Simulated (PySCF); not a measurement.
# C4H10F2SSi at 2 levels of theory: results, times and hardware

C4H10F2SSi (SMILES CS[Si](C)(C)C(F)F) has 18 atoms, and is taken here as neutral and with spin multiplicity 1. An NMR calculation at the PBE0/pcSseg-1 level (200 basis functions) took 38 s in PySCF, on 1 thread of an Arm Neoverse V1. Every run below took under five minutes.

Neighbour distances include: Si–S 2.16 Å, C–S 1.83 Å, Si–C 1.89 to 1.96 Å, C–F 1.36 to 1.37 Å. NMR calculation, run with PySCF 2.14.0 (with in-house routines). Settings: pcSseg-1 (200 functions); density fitting; continuum solvent, cyclohexane. CAM-B3LYP took 77 s on 1 thread of an Arm Neoverse N1. Result: mean C shielding 151.8 ppm, mean H shielding 30.26 ppm, HOMO–LUMO gap 9.81 eV.

Another geometry was used too. Neighbour distances include: Si–S 2.16 Å, C–S 1.82 Å, Si–C 1.89 to 1.96 Å, C–F 1.36 to 1.37 Å. NMR calculation with field gradients, computed with PySCF 2.14.0 (with in-house routines). Settings: pcSseg-1 (200 functions); density fitting. PBE0 took 38 s on 1 thread of an Arm Neoverse V1. Result: mean C shielding 153.8 ppm, mean H shielding 30.22 ppm, HOMO–LUMO gap 7.35 eV.

Each time is the wall time of a single run on a shared host, where other jobs can slow it. Results belong to these settings; their convergence is not shown here.
